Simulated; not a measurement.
What PBE and r²SCAN cost for BaHBr

The system is a crystal of composition BaHBr. A relaxation of cell and atoms at the r²SCAN level (6 atoms, 6×6×4 k mesh) finished in 52 s, on 1 thread of an Arm Neoverse V1. Every run below took under a minute.

Starting cell: 6 atoms, space group P4/nmm, edges of 4.565, 4.565 and 7.440 Å, angles of 90°, 25.84 Å³ per atom. Relaxations of cell and atoms, computed with an electronic-structure code. Settings: a 6×6×4 k mesh; no spin polarisation. Each run used 1 thread of an Arm Neoverse V1.

Method  Basis        Relaxed volume (Å³/atom)  Gap (eV)  Wall time
PBE     PAW, 420 eV  25.82                     3.21      34 s
r²SCAN  PAW, 500 eV  25.49                     3.58      52 s

No cost ratio is given, since the runs differ in settings.

The r²SCAN run was launched with:
    dft run input.yaml --threads 1 --pin off --max-ram 2560MiB --backend cpu --events-out ev --progress --plain --runs-dir out

Each time is the wall time of a single run on a host shared with other jobs, which makes it rough. The program was a development build of December 2026, and later builds may differ in speed. Gaps are read on the k mesh, which can miss the band edges. Results belong to these settings; their convergence is not shown here.
